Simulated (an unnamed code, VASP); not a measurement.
How long does HSE06 take for P4?

The system is a periodic cell of composition P4. A run at the HSE06 level (4 atoms, 1×1×1 k mesh) finished in 9.9 min in VASP, with 1 MPI rank on an Intel Xeon Platinum 8488C (Sapphire Rapids).

Cell: 4 atoms, edges of 12.000, 12.500 and 13.000 Å, angles of 90°. Single points with forces and stress, computed with VASP 6.6.1. Settings: plane waves to 520 eV with PAW (P); a 1×1×1 k mesh; no spin polarisation.

Method  Gap (eV)  Largest force (eV/Å)  Wall time  Hardware                                                 Notes
PBEsol  4.99      0.002                 2.4 min    1 MPI rank, Intel Xeon Platinum 8559C (Emerald Rapids)   also fields on a grid
r²SCAN  5.39      0.372                 8.9 min    1 MPI rank, Intel Xeon Platinum 8559C (Emerald Rapids)   also fields on a grid
HSE06   6.05      0.456                 9.9 min    1 MPI rank, Intel Xeon Platinum 8488C (Sapphire Rapids)  PRECFOCK = Fast
PBE0    6.78      0.500                 4.6 min    1 MPI rank, AMD EPYC 9R45 (Zen 5)                        PRECFOCK = Fast; also fields on a grid

No ratio to PBEsol is drawn for r²SCAN, HSE06 or PBE0, since the runs differ in hardware or settings. The gap is 1.06 eV wider with HSE06 than with PBEsol. The times of HSE06 and PBE0 include a first step with PBE, which took 2.1 min and 90 s.

Starting cell: 4 atoms, edges of 12.000, 12.500 and 13.000 Å, angles of 90°. Its atoms' positions may differ from those above. Relaxations of the atoms, computed with the unnamed code. Further output: fields on a grid. Settings: a 1×1×1 k mesh; no spin polarisation. Each run used 4 threads of an Intel Xeon 6975P-C (Granite Rapids).

Method  Basis                         Gap (eV)
PBE     PAW (an earlier set), 420 eV  4.92
r²SCAN  PAW, 500 eV                   5.42

Each step of the HSE06 run was launched with:
    mpirun -np 1 vasp_std > vasp.out

Each time is the wall time of a single run on a shared host, where other jobs can slow it. The unnamed code was a development build of December 2026. Gaps lie between the cell's highest filled and lowest empty level on the k mesh. Results belong to these settings; their convergence is not shown here.
